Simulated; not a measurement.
# Si48C47Sb: results and run times by method

The system is a supercell of composition Si48C47Sb with a charge of +2 per cell. A run at the HSE06 level (96 atoms, 1×1×1 shifted k mesh) took 31 s, on one NVIDIA GB200 GPU and 8 threads of an Arm Neoverse V2. Every run below took under a minute.

Cell: 96 atoms, edges of 9.234, 10.663 and 10.076 Å, angles of 90°, 10.33 Å³ per atom. Single point with forces, populations and analysis of states, run with an electronic-structure code. Settings: plane waves to 420 eV with PAW; a 1×1×1 shifted k mesh; spin-polarised; symmetry off. HSE06 took 31 s on one NVIDIA GB200 GPU and 8 threads of an Arm Neoverse V2. Result: largest force 0.262 eV/Å.

At one k point in this cell, the results of HSE06 may be off.

Starting cell: 96 atoms, edges of 9.234, 10.663 and 10.076 Å, angles of 90°, 10.33 Å³ per atom. Its atoms' positions may differ from those above. Relaxation of the atoms, computed with an electronic-structure code. Further output: populations. Settings: plane waves to 420 eV with PAW; a 1×1×1 shifted k mesh; spin-polarised; symmetry off. PBEsol took 6.5 s on one NVIDIA GB200 GPU and 8 threads of an Arm Neoverse V2. Result: gap 0.13 eV, net moment 1.00 μB.

The HSE06 run was launched with `dft run in.yaml --threads 8 --pin off --max-ram 118750MiB --runs-dir r --events-out ev --progress --plain --backend cuda --devices 0, --max-vram 170GiB`.

Each time is the wall time of a single run on a shared host, where other jobs can slow it. Other jobs may have used the GPU too. The program was a development build of December 2026, and later builds may differ in speed. With spin, its times can include a search for a lower state. Gaps lie between the cell's highest filled and lowest empty level on the k mesh. Results belong to these settings; their convergence is not shown here.
